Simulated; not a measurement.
# Timings for C7H7F2: HF and r²SCAN

C7H7F2 (SMILES CC1C=CC(F)=C(F)[CH+]1) has 16 atoms, and is taken here with a charge of +1 and with spin multiplicity 1. A run at the r²SCAN-D4/def2-SVP level (161 basis functions) finished in 2.5 s, on 4 threads of an Arm Neoverse V1. Every run below took under ten seconds.

Neighbour distances: C–F 1.30 to 1.32 Å, C–C 1.37 to 1.55 Å, C–H 1.08 to 1.11 Å. Single points, run with an electronic-structure code. Each run used 4 threads of an Arm Neoverse V1.

| Method | Basis | Energy (hartree) | Wall time | Notes |
| --- | --- | --- | --- | --- |
| r²SCAN-D4 | def2-SVP (161 functions) | −469.73329 | 2.5 s | no search from other starts |
| HF | STO-3G (52 functions) | −461.74938 | 0.24 s |  |

No ratio is drawn from the two times, since the runs differ in settings.

The r²SCAN-D4/def2-SVP run was launched with `dft run input.yaml --threads 4 --pin off --max-ram 7830MiB --events-out events.jsonl --progress --plain --runs-dir runs`.

Each time is the wall time of a single run on a host shared with other jobs, which makes it rough. The program was a development build of December 2026, and later builds may differ in speed. Unless noted, its times include a search for a lower state from other starts. The results hold for the settings shown, and need not be converged.
